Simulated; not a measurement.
# What PBE and r²SCAN cost for Nb3N2

The system is a crystal of composition Nb3N2. A run at the r²SCAN level (5 atoms, 12×12×12 k mesh) needed 57 s, on 1 thread of an Intel Xeon at 2.5 GHz (Skylake/Cascade Lake). Every run below took under five minutes.

Starting cell: 5 atoms, space group R-3m, edges of 8.100 Å, angles of 22.1°, 13.15 Å³ per atom. Relaxation of cell and atoms, run with an electronic-structure code. Settings: plane waves to 420 eV with PAW; a 6×6×6 k mesh; no spin polarisation. PBE took 80 s on 1 thread of an Intel Xeon at 2.5 GHz (Skylake/Cascade Lake). Result: relaxed volume 12.59 Å³/atom, no gap.

A busy host probably lengthened the run of PBE.

Another cell: 5 atoms, space group R-3m, edges of 7.707 Å, angles of 23.3°, 12.60 Å³ per atom. Single point with forces and stress, run with an electronic-structure code. Settings: plane waves to 500 eV with PAW; a 12×12×12 k mesh; no spin polarisation. r²SCAN took 57 s on 1 thread of an Intel Xeon at 2.5 GHz (Skylake/Cascade Lake). Result: no gap, pressure −1.9 GPa, largest force 0.092 eV/Å.

The r²SCAN run was launched with `dft run input.yaml --threads 1 --pin off --max-ram 2560MiB --backend cpu --events-out ev --progress --plain --runs-dir out`.

Each time is the wall time of a single run on a shared host, where other jobs can slow it. The program was a development build of December 2026, and later builds may differ in speed. Results belong to these settings; their convergence is not shown here.
